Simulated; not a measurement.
# CH2SSi at 2 levels of theory: results, times and hardware

CH2SSi (SMILES C=[Si]=S) has 5 atoms, and is taken here as neutral and with spin multiplicity 3, which need not be its ground state. A run at the PBE0/def2-TZVPD level (144 basis functions) finished in 31 s, on 2 threads of an Intel Xeon at 2.5 GHz (Skylake/Cascade Lake). Every run below took under a minute.

Neighbour distances: Si–S 1.92 Å, Si–C 1.68 Å, C–H 1.08 Å. Single point, computed with an electronic-structure code. Settings: def2-TZVPD (144 functions); unrestricted. PBE0 took 31 s on 2 threads of an Intel Xeon at 2.5 GHz (Skylake/Cascade Lake). Result: energy −726.57555 hartree.

Another geometry was used too. Neighbour distances: Si–S 1.98 Å, Si–C 1.75 Å, C–H 1.08 Å. Single point, run with an electronic-structure code. Settings: def2-SVP (60 functions); unrestricted; no search from other starts. r²SCAN-D4 took 2.4 s on 2 threads of an Intel Xeon at 2.5 GHz (Skylake/Cascade Lake). Result: energy −726.53924 hartree.

The PBE0/def2-TZVPD run was launched with `dft run input.yaml --threads 2 --pin off --max-ram 4350MiB --events-out events.jsonl --progress --plain --runs-dir runs`.

Each time is the wall time of a single run on a host shared with other jobs, which makes it rough. The times of the program are those of a development build of December 2026. Unless noted, its times include a search for a lower state from other starts. The results hold for the settings shown, and need not be converged.
